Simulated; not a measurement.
# What LDA and CCSD(T) cost for Rb4H5

Rb4H5 has 9 atoms, and is taken here with a charge of −1 and with spin multiplicity 1. A run at the CCSD(T)/def2-TZVPD level (177 basis functions) took 1.7 min, on 4 threads of an Intel Xeon Platinum 8175M (Skylake), building on an earlier run.

Neighbour distances: Rb–Rb 4.22 to 4.58 Å, Rb–H 2.66 to 3.13 Å. No bond of normal length joins Rb4H4 and H, which come within 3.21 Å. Single points, run with an electronic-structure code. Settings: def2-TZVPD (177 functions); no search from other starts; core potential; started from an earlier run. Each one ran with 4 threads of an Intel Xeon Platinum 8175M (Skylake).
- LDA: 2.7 s; energy −98.84726 hartree, HOMO–LUMO gap 0.83 eV
- BLYP-D4: 5.5 s; energy −99.20377 hartree, HOMO–LUMO gap 0.64 eV
- r²SCAN-D4: 8.5 s; energy −99.35625 hartree, HOMO–LUMO gap 1.19 eV
- PBE0-D4: 6.5 s; energy −99.29867 hartree, HOMO–LUMO gap 1.89 eV
- CCSD(T) (no frozen orbitals): 1.7 min; energy −98.46516 hartree, correlation energy −0.46486 hartree

No ratio to LDA is drawn for r²SCAN-D4, PBE0-D4 or CCSD(T), because of a start from an earlier run. The highest filled level lies above zero in at least one run, where the extra charge is then held only by the finite basis.

The CCSD(T) run was launched with `dft run in.yaml --threads 4 --pin off --events-out ev --progress --plain --max-ram 3916MiB`.

Times are wall-clock times, each measured once on a shared host, where other jobs can slow it. The times of the program are those of a development build of December 2026. Results belong to these settings; their convergence is not shown here.
